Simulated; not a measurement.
NSO at 12 levels of theory: results, times and hardware

NSO has 3 atoms, and is taken here as neutral and with spin multiplicity 4, which need not be its ground state. A run at the CCSD(T)/def2-QZVPP level (184 basis functions) finished in 2.4 min, on 4 threads of an Arm Neoverse V2. Every run below took under five minutes.

Neighbour distances: S–O 1.67 Å, N–O 1.33 Å. Single points, computed with an electronic-structure code. Settings: unrestricted.

Method    Basis                       Energy (hartree)  Correlation energy (hartree)  Dipole (D)  Wall time  Hardware                                            Notes
BLYP      cc-pVDZ (46 functions)      −527.96251        –                             –           1.8 s      1 thread, AMD EPYC 7B13 (Zen 3)
PBE       cc-pVDZ (46 functions)      −527.67114        –                             –           2.0 s      1 thread, AMD EPYC 7B13 (Zen 3)
r²SCAN    cc-pVDZ (46 functions)      −527.88766        –                             1.02        4.7 s      1 thread, AMD EPYC 7B13 (Zen 3)                     also forces
HF        cc-pVDZ (46 functions)      −526.71012        –                             –           0.88 s     1 thread, AMD EPYC 7B13 (Zen 3)
B3LYP     cc-pVDZ (46 functions)      −527.98997        –                             –           1.7 s      1 thread, AMD EPYC 7B13 (Zen 3)
HSE06     cc-pVDZ (46 functions)      −527.68549        –                             –           2.3 s      1 thread, AMD EPYC 7B13 (Zen 3)
PBE0      cc-pVDZ (46 functions)      −527.69809        –                             1.10        2.3 s      1 thread, AMD EPYC 7B13 (Zen 3)                     also forces
B2PLYP    cc-pVDZ (46 functions)      −527.72609        –                             –           2.4 s      1 thread, AMD EPYC 7B13 (Zen 3)                     7 frozen orbitals
RPA@PBE   cc-pVDZ (46 functions)      −527.31867        −0.65013                      –           3.8 s      1 thread, AMD EPYC 7B13 (Zen 3)                     7 frozen orbitals
CCSD(T)   cc-pVDZ (46 functions)      −527.14252        −0.43240                      –           9.5 s      1 thread, AMD EPYC 7B13 (Zen 3)                     7 frozen orbitals; also forces
CCSD(T)   def2-TZVPP (104 functions)  −527.32724        −0.55917                      –           5.5 s      1 × NVIDIA H100 + 2 threads, AMD EPYC 7R13 (Zen 3)  7 frozen orbitals
CCSD(T)   def2-QZVPP (184 functions)  −527.38568        −0.60055                      –           2.4 min    4 threads, Arm Neoverse V2                          7 frozen orbitals
CCSDT(Q)  cc-pVDZ (46 functions)      −527.14499        −0.43486                      –           66 s       1 thread, AMD EPYC 7B13 (Zen 3)                     7 frozen orbitals

No ratio to PBE/cc-pVDZ is drawn for the higher levels, because of different hardware or settings or searches for a lower state. CCSDT(Q)/cc-pVDZ lies 2.47 millihartree below CCSD(T)/cc-pVDZ.

Another geometry was used too. Neighbour distances: S–O 1.69 Å, N–O 1.34 Å. The geometry need not be a minimum. Single points, computed with an electronic-structure code. Settings: cc-pVDZ (46 functions); unrestricted. Hardware for each run: 1 thread of an AMD EPYC 7B13 (Zen 3).

Method  Energy (hartree)  Correlation energy (hartree)  Wall time  Notes
PBE     −527.67264        –                             1.8 s
MP2     −527.09902        −0.38978                      0.30 s     7 frozen orbitals; no search from other starts

No ratio is drawn from the two times, since the runs differ in settings.

The CCSD(T)/def2-QZVPP run was launched with:
    dft run in.yaml --threads 4 --pin off --events-out ev --progress --plain --max-ram 9574MiB

Times are wall-clock times, each measured once on a shared host, where other jobs can slow it. Other jobs may have used the GPU too. The program was a development build of December 2026, and later builds may differ in speed. Unless noted, its times include a search for a lower state from other starts. The results hold for the settings shown, and need not be converged.
